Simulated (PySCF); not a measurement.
# C6H14OSi: results and run times by method

C6H14OSi (SMILES [SiH3]C1CCCCOC1) has 22 atoms, and is taken here as neutral and with spin multiplicity 1. An NMR calculation at the ωB97X-D/pcSseg-1 level (213 basis functions) needed 44 s in PySCF, on 1 thread of an Arm Neoverse V2. Every run below took under a minute.

Neighbour distances include: Si–C 1.91 Å, C–O 1.41 Å, C–C 1.53 to 1.54 Å, Si–H 1.46 to 1.47 Å. NMR calculation, computed with PySCF 2.14.0 (with in-house routines). Settings: pcSseg-1 (213 functions); density fitting; continuum solvent, tetrahydrofuran. ωB97X-D took 44 s on 1 thread of an Arm Neoverse V2. Result: mean C shielding 140.9 ppm, mean H shielding 29.13 ppm, HOMO–LUMO gap 11.88 eV.

Another geometry was used too. Neighbour distances include: Si–C 1.91 Å, C–O 1.41 Å, C–C 1.53 Å, Si–H 1.46 Å. NMR calculation, run with PySCF 2.14.0 (with in-house routines). Settings: pcSseg-1 (213 functions); density fitting; continuum solvent, dimethylsulfoxide. KT2 took 30 s on 1 thread of an AMD EPYC 7B13 (Zen 3). Result: mean C shielding 138.0 ppm, mean H shielding 28.82 ppm, HOMO–LUMO gap 5.75 eV.

Each time is the wall time of a single run on a shared host, where other jobs can slow it. The results hold for the settings shown, and need not be converged.
